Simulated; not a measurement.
Y5Sn3 at 2 levels of theory: results, times and hardware

The system is a crystal of composition Y5Sn3. A relaxation of cell and atoms at the r²SCAN level (16 atoms, 4×4×5 k mesh) finished in 57 s, on 6 threads of an Intel Xeon 6975P-C (Granite Rapids). Every run below took under five minutes.

Starting cell: 16 atoms, space group P6_3/mcm, edges of 8.902, 8.902 and 6.536 Å, angles of 90°, 90° and 120°, 28.03 Å³ per atom. Relaxations of cell and atoms, computed with an electronic-structure code. Settings: no spin polarisation.

Method  Basis                         k mesh  Relaxed volume (Å³/atom)  Gap (eV)  Wall time  Hardware
PBE     PAW, 420 eV                   3×3×4   28.67                     none      88 s       1 thread, Intel Xeon 6975P-C (Granite Rapids)
r²SCAN  PAW (an earlier set), 500 eV  4×4×5   28.66                     none      57 s       6 threads, Intel Xeon 6975P-C (Granite Rapids)

No ratio is drawn from the two times, since the runs differ in hardware and settings.

The r²SCAN run was launched with:
    dft run input.yaml --threads 6 --pin off --max-ram 14336MiB --backend cpu --events-out ev --progress --plain --runs-dir out

Each time is the wall time of a single run on a host shared with other jobs, which makes it rough. The program was a development build of December 2026, and later builds may differ in speed. Results belong to these settings; their convergence is not shown here.
